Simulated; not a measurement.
# What r²SCAN and CCSD(T) cost for C3H8F2SSi2

C3H8F2SSi2 (SMILES C=CC[Si](F)(F)S[SiH3]) has 16 atoms, and is taken here as neutral and with spin multiplicity 1. A run at the CCSD(T)/def2-SVP level (164 basis functions) finished in 59 s, on 4 threads of an Arm Neoverse V1. Every run below took under five minutes.

Neighbour distances include: Si–S 2.13 to 2.18 Å, Si–F 1.62 Å, Si–C 1.86 Å, C–C 1.34 to 1.50 Å. Single points, run with an electronic-structure code. Each run used 4 threads of an Arm Neoverse V1.

| Method | Basis | Energy (hartree) | Correlation energy (hartree) | Wall time | Notes |
| --- | --- | --- | --- | --- | --- |
| MP2 | def2-TZVPP (393 functions) | −1294.30315 | −1.40878 | 15 s | 20 frozen orbitals |
| CCSD(T) | def2-SVP (164 functions) | −1293.35583 | −1.20233 | 59 s | 20 frozen orbitals |

No ratio is drawn from the two times, since the runs differ in settings.

Another geometry was used too. Neighbour distances include: Si–S 2.12 to 2.17 Å, Si–F 1.61 Å, Si–C 1.88 Å, C–C 1.32 to 1.50 Å. Single point, computed with an electronic-structure code. Settings: def2-SVP (164 functions); no search from other starts. r²SCAN-D4 took 2.6 s on 4 threads of an Arm Neoverse V1. Result: energy −1295.37397 hartree.

The CCSD(T)/def2-SVP run was launched with `dft run input.yaml --threads 4 --pin off --max-ram 7830MiB --events-out events.jsonl --progress --plain --runs-dir runs`.

Each time is the wall time of a single run on a shared host, where other jobs can slow it. The times of the program are those of a development build of December 2026. Unless noted, its times include a search for a lower state from other starts. Results belong to these settings; their convergence is not shown here.
